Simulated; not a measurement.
# The cost of calculations on C7H14InNO

C7H14InNO has 24 atoms, and is taken here with a charge of +1 and with spin multiplicity 2. A run at the PBE0-D4/def2-TZVP level (413 basis functions) finished in 29 s, on 4 threads of an Intel Xeon Platinum 8488C (Sapphire Rapids). Every run below took under a minute.

Neighbour distances include: In–O 2.20 Å, In–N 2.23 Å, In–C 2.17 to 2.18 Å, C–O 1.28 Å. Single points, run with an electronic-structure code. Settings: def2-TZVP (413 functions); unrestricted; no search from other starts; core potential. Hardware for each run: 4 threads of an Intel Xeon Platinum 8488C (Sapphire Rapids).

| Method | Energy (hartree) | Wall time | Notes |
| --- | --- | --- | --- |
| BLYP-D4 | −595.03973 | 9.5 s | started from an earlier run |
| PBE-D4 | −594.71049 | 9.5 s | started from an earlier run |
| PBE0-D4 | −594.73456 | 29 s |  |

No ratio to PBE-D4 is drawn for PBE0-D4, since the runs differ in settings.

The PBE0-D4 run was launched with `dft run in.yaml --threads 4 --pin off --events-out ev --progress --plain --max-ram 6963MiB`.

Times are wall-clock times, each measured once on a host shared with other jobs, which makes it rough. The times of the program are those of a development build of December 2026. The results hold for the settings shown, and need not be converged.
